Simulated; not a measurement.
# C2H7AlO at 11 levels of theory: results, times and hardware

C2H7AlO has 11 atoms, and is taken here as neutral and with spin multiplicity 1. A run at the CCSD(T)/def2-TZVPP level (233 basis functions) needed 7.0 min, on 2 threads of an Arm Neoverse V2. Every run below took under ten minutes.

Neighbour distances include: Al–O 1.99 Å, Al–C 2.01 Å, C–O 1.49 Å, C–C 1.51 Å. Single points, computed with an electronic-structure code. Each run used 2 threads of an Arm Neoverse V2.

| Method | Basis | Energy (hartree) | Correlation energy (hartree) | HOMO–LUMO gap (eV) | Dipole (D) | Wall time | Notes |
| --- | --- | --- | --- | --- | --- | --- | --- |
| LDA | def2-TZVPP (233 functions) | −395.77634 | – | 4.80 | – | 1.6 s |  |
| revPBE-D4 | def2-TZVPP (233 functions) | −398.05736 | – | 4.91 | – | 2.7 s |  |
| B97M-V | def2-TZVPP (233 functions) | −398.06781 | – | 5.44 | – | 14 s |  |
| r²SCAN-D4 | def2-TZVPP (233 functions) | −398.02667 | – | 5.64 | 3.77 | 6.5 s | also forces |
| HSE06-D4 | def2-TZVPP (233 functions) | −397.83520 | – | 6.16 | – | 3.9 s |  |
| LC-ωPBE | def2-TZVPP (233 functions) | −397.97027 | – | 11.71 | – | 3.4 s |  |
| PBE0-D4 | def2-TZVPP (233 functions) | −397.85049 | – | 6.93 | – | 3.6 s |  |
| B2PLYP | def2-TZVPP (233 functions) | −397.89624 | – | – | – | 7.0 s | 8 frozen orbitals |
| MP2 | def2-QZVPP (451 functions) | −397.39664 | −0.72577 | – | – | 28 s | 8 frozen orbitals |
| RPA@PBE | def2-TZVPP (233 functions) | −397.75292 | −1.14265 | – | – | 7.0 s | 8 frozen orbitals |
| CCSD(T) | def2-TZVPP (233 functions) | −397.40048 | −0.74421 | – | – | 7.0 min | 8 frozen orbitals |

On like hardware and at like settings, B2PLYP/def2-TZVPP took about 4.2 times as long as LDA/def2-TZVPP, RPA@PBE/def2-TZVPP about 4.2 times and CCSD(T)/def2-TZVPP about 250 times. No ratio to LDA/def2-TZVPP is drawn for r²SCAN-D4/def2-TZVPP or MP2/def2-QZVPP, since the runs differ in settings.

The CCSD(T)/def2-TZVPP run was launched with `dft run in.yaml --threads 2 --pin off --events-out ev --progress --plain --max-ram 4352MiB`.

Each time is the wall time of a single run on a shared host, where other jobs can slow it. The times of the program are those of a development build of December 2026. Unless noted, its times include a search for a lower state from other starts. The results hold for the settings shown, and need not be converged.
